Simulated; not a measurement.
How long does r²SCAN take for CH2SSi2?

CH2SSi2 (SMILES [SiH2]=C=[Si]=S) has 6 atoms, and is taken here as neutral and with spin multiplicity 1. A run at the r²SCAN-D4/def2-SVP level (78 basis functions) took 1.4 s, on 2 threads of an Arm Neoverse V1.

Neighbour distances: Si–S 1.99 Å, Si–C 1.75 to 1.76 Å, Si–H 1.46 to 1.47 Å. Single points, run with an electronic-structure code. Each one ran with 2 threads of an Arm Neoverse V1.

Method     Basis                    Energy (hartree)  Wall time  Notes
r²SCAN-D4  def2-SVP (78 functions)  −1015.95677       1.4 s      no search from other starts
HF         STO-3G (34 functions)    −1002.69606       0.18 s

No cost ratio is given, since the runs differ in settings.

The r²SCAN-D4/def2-SVP run was launched with:
    dft run input.yaml --threads 2 --pin off --max-ram 4350MiB --events-out events.jsonl --progress --plain --runs-dir runs

Times are wall-clock times, each measured once on a shared host, where other jobs can slow it. The times of the program are those of a development build of December 2026. Unless noted, its times include a search for a lower state from other starts. The results hold for the settings shown, and need not be converged.
